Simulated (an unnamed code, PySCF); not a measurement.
# C3H5N at 2 levels of theory: results, times and hardware

C3H5N has 9 atoms, and is taken here with a charge of +1 and with spin multiplicity 2.

Neighbour distances: C–N 1.22 Å, C–C 1.31 to 1.50 Å, N–H 1.02 Å, C–H 1.09 Å. Single point, run with the unnamed code. Settings: def2-TZVPP (194 functions); unrestricted. ωB97X took 15 s on 2 threads of an Arm Neoverse V1. Result: energy −171.72098 hartree.

Another geometry was used too. Neighbour distances: C–N 1.16 Å, C–C 1.38 to 1.48 Å, N–H 1.01 Å, C–H 1.10 to 1.11 Å. Single point, run with PySCF 2.14.0 (with in-house routines). Settings: def2-TZVP (154 functions); unrestricted; density fitting; PBE0-D3(BJ). Result: energy −171.58869 hartree.

The ωB97X/def2-TZVPP run was launched with `dft run in.yaml --threads 2 --pin off --events-out ev --progress --plain --max-ram 4352MiB`.

Each time is the wall time of a single run on a shared host, where other jobs can slow it. The unnamed code was a development build of December 2026, and later builds may differ in speed. Unless noted, its times include a search for a lower state from other starts. The results hold for the settings shown, and need not be converged.
